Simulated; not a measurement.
# What PBE and B3LYP cost for Ti7O16

The system is a supercell of composition Ti7O16. A run at the B3LYP level (23 atoms, 1×1×1 shifted k mesh) took 18 s, on 8 threads of an Intel Xeon 6975P-C (Granite Rapids), building on an earlier run.

Cell: 23 atoms, edges of 7.597, 7.597 and 5.545 Å, angles of 110°, 110° and 90°, 12.17 Å³ per atom. Single points with forces, run with an electronic-structure code. Settings: plane waves to 420 eV with PAW (an earlier set); a 1×1×1 shifted k mesh; no spin polarisation. Each one ran with 8 threads of an Intel Xeon 6975P-C (Granite Rapids).

| Method | Gap (eV) | Largest force (eV/Å) | Wall time | Notes |
| --- | --- | --- | --- | --- |
| PBE | 0.05 | 1.837 | 1.4 s |  |
| B3LYP | 1.28 | 1.366 | 18 s | started from an earlier run |

No cost ratio is given, since the runs differ in settings. The gap is 1.23 eV wider with B3LYP than with PBE. At one k point in this cell, the results of B3LYP may be off. The forces show that the atoms are well away from equilibrium.

The B3LYP run was launched with `dft run input.yaml --threads 8 --pin off --max-ram 19783MiB --backend cpu --events-out ev --progress --plain --runs-dir out`.

Each time is the wall time of a single run on a host shared with other jobs, which makes it rough. The times of the program are those of a development build of December 2026. Gaps lie between the cell's highest filled and lowest empty level on the k mesh. The 1×1×1 mesh is coarse, and a denser one would cost more. The results hold for the settings shown, and need not be converged.
